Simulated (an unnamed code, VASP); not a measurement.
# What HSE06 cost for Cd32O31

The system is a supercell of composition Cd32O31. A run at the HSE06 level (63 atoms, 1×1×1 shifted k mesh) finished in 18 s in the unnamed code, on one NVIDIA GB200 GPU and 8 threads of an Arm Neoverse V2.

Cell: 63 atoms, edges of 9.381 Å, angles of 90°, 13.10 Å³ per atom. Single point with forces, populations and analysis of states, computed with the unnamed code. Settings: plane waves to 420 eV with PAW; a 1×1×1 shifted k mesh; no spin polarisation; symmetry off. HSE06 took 18 s on one NVIDIA GB200 GPU and 8 threads of an Arm Neoverse V2. Result: gap 1.54 eV, largest force 0.125 eV/Å.

At one k point in this cell, the results of HSE06 may be off.

The cell is the same as above. Single point with forces and stress, run with VASP 6.6.1. Settings: plane waves to 520 eV with PAW (Cd, O); a 1×1×1 shifted k mesh; no spin polarisation; symmetry off. PBEsol result: gap 1.23 eV, pressure 2.0 GPa, largest force 0.088 eV/Å.

The HSE06 run was launched with `dft run in.yaml --threads 8 --pin off --max-ram 118750MiB --runs-dir r --events-out ev --progress --plain --backend cuda --devices 0, --max-vram 170GiB`.

Times are wall-clock times, each measured once on a shared host, where other jobs can slow it. Other jobs may have used the GPU too. The times of the unnamed code are those of a development build of December 2026. Gaps lie between the cell's highest filled and lowest empty level on the k mesh. Results belong to these settings; their convergence is not shown here.
